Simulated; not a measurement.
# The cost of calculations on Si2N2H7Cl

Si2N2H7Cl (SMILES N[Si](N)([SiH3])Cl) has 12 atoms, and is taken here as neutral and with spin multiplicity 1. A run at the CCSD(T)/def2-TZVPP level (286 basis functions) needed 4.6 min, on 4 threads of an Arm Neoverse V1.

Neighbour distances include: Si–Cl 2.08 Å, Si–Si 2.34 Å, Si–N 1.70 to 1.71 Å, Si–H 1.49 Å. Single points, computed with an electronic-structure code. Hardware for each run: 4 threads of an Arm Neoverse V1.

| Method | Basis | Energy (hartree) | Correlation energy (hartree) | HOMO–LUMO gap (eV) | Dipole (D) | Wall time | Notes |
| --- | --- | --- | --- | --- | --- | --- | --- |
| LDA | def2-TZVPP (286 functions) | −1148.36524 | – | 5.43 | – | 1.9 s |  |
| BLYP-D4 | def2-TZVPP (286 functions) | −1153.07370 | – | 5.52 | – | 3.0 s |  |
| B97M-V | def2-TZVPP (286 functions) | −1152.82398 | – | 5.96 | – | 13 s |  |
| r²SCAN-D4 | def2-TZVPP (286 functions) | −1152.96656 | – | 6.05 | 2.14 | 7.0 s | also forces |
| HSE06-D4 | def2-TZVPP (286 functions) | −1152.56513 | – | 6.81 | – | 5.5 s |  |
| PBE0-D4 | def2-TZVPP (286 functions) | −1152.59267 | – | 7.58 | – | 4.7 s |  |
| r²SCAN0-D4 | def2-TZVPP (286 functions) | −1152.94334 | – | 7.94 | – | 8.0 s |  |
| B2PLYP | def2-TZVPP (286 functions) | −1152.64637 | – | – | – | 8.0 s | 17 frozen orbitals |
| MP2 | def2-QZVPP (534 functions) | −1151.52364 | −0.93548 | – | – | 31 s | 17 frozen orbitals |
| RPA@PBE | def2-TZVPP (286 functions) | −1151.94686 | −1.46091 | – | – | 6.5 s | 17 frozen orbitals |
| CCSD(T) | def2-TZVPP (286 functions) | −1151.51209 | −0.96072 | – | – | 4.6 min | 17 frozen orbitals |

On like hardware and at like settings, B2PLYP/def2-TZVPP took about 4.3 times as long as LDA/def2-TZVPP, RPA@PBE/def2-TZVPP about 3.5 times and CCSD(T)/def2-TZVPP about 150 times. No ratio to LDA/def2-TZVPP is drawn for r²SCAN-D4/def2-TZVPP or MP2/def2-QZVPP, since the runs differ in settings.

Neighbour distances at the start include: Si–Cl 2.12 Å, Si–Si 2.35 Å, Si–N 1.73 to 1.74 Å, Si–H 1.51 Å. Geometry optimisations, computed with an electronic-structure code.

| Method | Basis | Energy (hartree) | Dipole (D) | Wall time | Hardware |
| --- | --- | --- | --- | --- | --- |
| r²SCAN-D4 | def2-SVP (117 functions) | −1152.45918 | 2.34 | 1.9 min | 1 thread, Arm Neoverse V1 |
| HF | def2-SVP (117 functions) | −1150.04235 | 2.50 | 21 s | 1 thread, AMD EPYC 9R45 (Zen 5) |
| PBE0-D4 | def2-TZVP (215 functions) | −1152.58857 | 2.12 | 57 s | 4 threads, Arm Neoverse V1 |

No ratio to r²SCAN-D4/def2-SVP is drawn for PBE0-D4/def2-TZVP, since the runs differ in hardware and settings.

The CCSD(T)/def2-TZVPP run was launched with `dft run in.yaml --threads 4 --pin off --events-out ev --progress --plain --max-ram 10444MiB`.

Each time is the wall time of a single run on a host shared with other jobs, which makes it rough. The times of the program are those of a development build of December 2026. Unless noted, its times include a search for a lower state from other starts. The results hold for the settings shown, and need not be converged.
